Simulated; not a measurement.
# What HF and r²SCAN cost for Si3NH6

Si3NH6 (SMILES [SiH+]=[SiH]N[SiH3]) has 10 atoms, and is taken here with a charge of +1 and with spin multiplicity 1. A run at the r²SCAN-D4/def2-SVP level (98 basis functions) finished in 1.6 s, on 1 thread of an Intel Xeon 6975P-C (Granite Rapids). Every run below took under ten seconds.

Neighbour distances: Si–Si 2.30 Å, Si–N 1.70 to 1.79 Å, Si–H 1.45 to 1.50 Å, N–H 1.01 Å. Single points, run with an electronic-structure code. Each one ran with 1 thread of an Intel Xeon 6975P-C (Granite Rapids).
- r²SCAN-D4 (def2-SVP, 98 functions; no search from other starts): 1.6 s; energy −926.08472 hartree, HOMO–LUMO gap 1.57 eV
- HF (STO-3G, 38 functions): 0.18 s; energy −913.85963 hartree

No ratio is drawn from the two times, since the runs differ in settings.

The r²SCAN-D4/def2-SVP run was launched with `dft run input.yaml --threads 1 --pin off --max-ram 2610MiB --events-out events.jsonl --progress --plain --runs-dir runs`.

Times are wall-clock times, each measured once on a host shared with other jobs, which makes it rough. The program was a development build of December 2026, and later builds may differ in speed. Unless noted, its times include a search for a lower state from other starts. The results hold for the settings shown, and need not be converged.
